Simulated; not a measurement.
# How long does HSE06 take for Si31C?

The system is a supercell of composition Si31C with a charge of −1 per cell. A run at the HSE06 level (32 atoms, 1×1×1 shifted k mesh) took 24 s, on one NVIDIA H100 GPU and 2 threads of an AMD EPYC 7R13 (Zen 3), building on an earlier run. Every run below took under a minute.

Cell: 32 atoms, edges of 9.474 Å, angles of 109.5°, 20.46 Å³ per atom. Single points with forces, run with an electronic-structure code. Settings: a 1×1×1 shifted k mesh; spin-polarised; total moment held. Each one ran with one NVIDIA H100 GPU and 2 threads of an AMD EPYC 7R13 (Zen 3).
- PBE (plane waves to 550 eV with PAW (an earlier set)): 3.3 s; gap 0.14 eV, largest force 0.007 eV/Å, net moment 1.00 μB
- r²SCAN (plane waves to 500 eV with PAW (an earlier set)): 4.3 s; gap 0.23 eV, largest force 0.060 eV/Å, net moment 1.00 μB
- HSE06 (plane waves to 420 eV with PAW (an earlier set); started from an earlier run; also populations, field gradients and analysis of states): 24 s; largest force 0.035 eV/Å

No ratio to PBE is drawn for r²SCAN or HSE06, since the runs differ in settings. At one k point in this cell, the results of HSE06 may be off.

Times are wall-clock times, each measured once on a shared host, where other jobs can slow it. Other jobs may have used the GPU too. The times of the program are those of a development build of December 2026. With spin, its times can include a search for a lower state. Gaps lie between the cell's highest filled and lowest empty level on the k mesh. The 1×1×1 mesh is coarse, and a denser one would cost more. Results belong to these settings; their convergence is not shown here.
